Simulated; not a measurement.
What HF and r²SCAN cost for CHLiPSb

CHLiPSb (SMILES [Li][P]1[CH]=[Sb]1) has 5 atoms, and is taken here as neutral and with spin multiplicity 1. A run at the r²SCAN-D4/def2-SVP level (72 basis functions) took 4.5 s, on 1 thread of an Arm Neoverse N1.

Neighbour distances include: Sb–P 2.64 Å, C–Sb 2.02 Å, C–P 1.72 Å, Li–P 2.27 Å. Single points, run with an electronic-structure code. Each one ran with 1 thread of an Arm Neoverse N1.

Method     Basis                    Energy (hartree)  Wall time  Notes
r²SCAN-D4  def2-SVP (72 functions)  −627.66571        4.5 s      no search from other starts; core potential
HF         STO-3G (47 functions)    −6633.49955       2.1 s

No ratio is drawn from the two times, since the runs differ in settings.

The r²SCAN-D4/def2-SVP run was launched with:
    dft run input.yaml --threads 1 --pin off --max-ram 2610MiB --events-out events.jsonl --progress --plain --runs-dir runs

Times are wall-clock times, each measured once on a shared host, where other jobs can slow it. The times of the program are those of a development build of December 2026. Unless noted, its times include a search for a lower state from other starts. Results belong to these settings; their convergence is not shown here.
